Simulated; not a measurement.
LuNi4B: results and run times by method

The system is a crystal of composition LuNi4B. A relaxation of cell and atoms at the r²SCAN level (12 atoms, 9×9×6 k mesh) took 2.6 min, on 8 threads of an Arm Neoverse V1. Every run below took under five minutes.

Starting cell: 12 atoms, space group P6/mmm, edges of 4.949, 4.949 and 6.959 Å, angles of 90°, 90° and 120°, 12.30 Å³ per atom. Relaxation of cell and atoms, computed with an electronic-structure code. Further output: fields on a grid. Settings: plane waves to 500 eV with PAW; a 9×9×6 k mesh; no spin polarisation. r²SCAN took 2.6 min on 8 threads of an Arm Neoverse V1. Result: relaxed volume 11.82 Å³/atom, no gap.

Starting cell: 12 atoms, space group P6/mmm, edges of 5.029, 5.029 and 6.846 Å, angles of 90°, 90° and 120°, 12.49 Å³ per atom. Relaxation of cell and atoms, run with an electronic-structure code. Settings: plane waves to 420 eV with PAW; a 9×9×6 k mesh; no spin polarisation. PBE took 33 s on 8 threads of an Intel Xeon 6975P-C (Granite Rapids). Result: relaxed volume 12.20 Å³/atom, no gap.

The r²SCAN run was launched with:
    dft run input.yaml --threads 8 --pin off --max-ram 14336MiB --backend cpu --events-out ev --progress --plain --runs-dir out

Each time is the wall time of a single run on a shared host, where other jobs can slow it. The program was a development build of December 2026, and later builds may differ in speed. The results hold for the settings shown, and need not be converged.
